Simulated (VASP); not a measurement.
Timings for HfBrCl: PBE and HSE06

The system is a slab of composition HfBrCl. A run at the HSE06-D3(BJ) level (3 atoms, 9×9×1 k mesh) finished in 36 min in VASP, with 4 MPI ranks on an Intel Xeon Platinum 8488C (Sapphire Rapids).

Cell: 3 atoms, edges of 3.325, 3.325 and 32.000 Å, angles of 90°, 90° and 120°. Single points with forces and stress, computed with VASP 6.6.1. Settings: plane waves to 400 eV with PAW (Br, Cl, Hf_pv); no spin polarisation.

Method        k mesh   Gap (eV)  Largest force (eV/Å)  Wall time  Hardware
PBE-D3(BJ)    15×15×1  none      0.064                 5.2 min    1 MPI rank, AMD EPYC (Zen 3)
HSE06-D3(BJ)  9×9×1    none      0.318                 36 min     4 MPI ranks, Intel Xeon Platinum 8488C (Sapphire Rapids)

No cost ratio is given, since the runs differ in hardware and settings. The time of HSE06-D3(BJ) includes a first step with PBE, which took 20 s. A busy host probably lengthened the run of HSE06-D3(BJ).

Each step of the HSE06-D3(BJ) run was launched with:
    mpirun -np 4 vasp_std > vasp.out

Each time is the wall time of a single run on a shared host, where other jobs can slow it. Results belong to these settings; their convergence is not shown here.
